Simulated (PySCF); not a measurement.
# The cost of calculations on C4H10BGeP

C4H10BGeP (SMILES C#[C][GeH2][PH]B(C)C) has 17 atoms, and is taken here as neutral and with spin multiplicity 1. An NMR calculation at the PBE0/pcSseg-1 level (200 basis functions) finished in 67 s in PySCF, on 1 thread of an Intel Xeon Platinum 8259CL (Cascade Lake). Every run below took under five minutes.

Neighbour distances include: Ge–P 2.29 Å, Ge–C 1.90 Å, B–P 1.88 Å, C–C 1.20 Å. NMR calculations, run with PySCF 2.14.0 (with in-house routines). Settings: pcSseg-1 (200 functions); density fitting.

| Method | Mean C shielding (ppm) | Mean H shielding (ppm) | HOMO–LUMO gap (eV) | Wall time | Hardware | Notes |
| --- | --- | --- | --- | --- | --- | --- |
| CAM-B3LYP | 127.6 | 29.79 | 8.55 | 29 s | 1 thread, Intel Xeon 6975P-C (Granite Rapids) |  |
| PBE0 | 129.6 | 29.63 | 6.19 | 67 s | 1 thread, Intel Xeon Platinum 8259CL (Cascade Lake) | also field gradients |

No cost ratio is given, since the runs differ in hardware and settings.

Each time is the wall time of a single run on a host shared with other jobs, which makes it rough. The results hold for the settings shown, and need not be converged.
